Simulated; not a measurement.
# AlGeSbHF at 2 levels of theory: results, times and hardware

AlGeSbHF (SMILES [F][Al]1[GeH]=[Sb]1) has 5 atoms, and is taken here as neutral and with spin multiplicity 3, which need not be its ground state. A run at the r²SCAN-D4/def2-SVP level (95 basis functions) needed 6.6 s, on 1 thread of an Arm Neoverse V2. Every run below took under ten seconds.

Neighbour distances include: Ge–Sb 2.83 Å, Al–Sb 2.67 Å, Al–Ge 2.42 Å, Al–F 1.67 Å. Single points, computed with an electronic-structure code. Settings: unrestricted. Each run used 1 thread of an Arm Neoverse V2.

| Method | Basis | Energy (hartree) | Wall time | Notes |
| --- | --- | --- | --- | --- |
| r²SCAN-D4 | def2-SVP (95 functions) | −2659.79020 | 6.6 s | no search from other starts; core potential |
| HF | STO-3G (60 functions) | −8640.74484 | 5.1 s |  |

No ratio is drawn from the two times, since the runs differ in settings.

The r²SCAN-D4/def2-SVP run was launched with `dft run input.yaml --threads 1 --pin off --max-ram 2610MiB --events-out events.jsonl --progress --plain --runs-dir runs`.

Each time is the wall time of a single run on a host shared with other jobs, which makes it rough. The times of the program are those of a development build of December 2026. Unless noted, its times include a search for a lower state from other starts. Results belong to these settings; their convergence is not shown here.
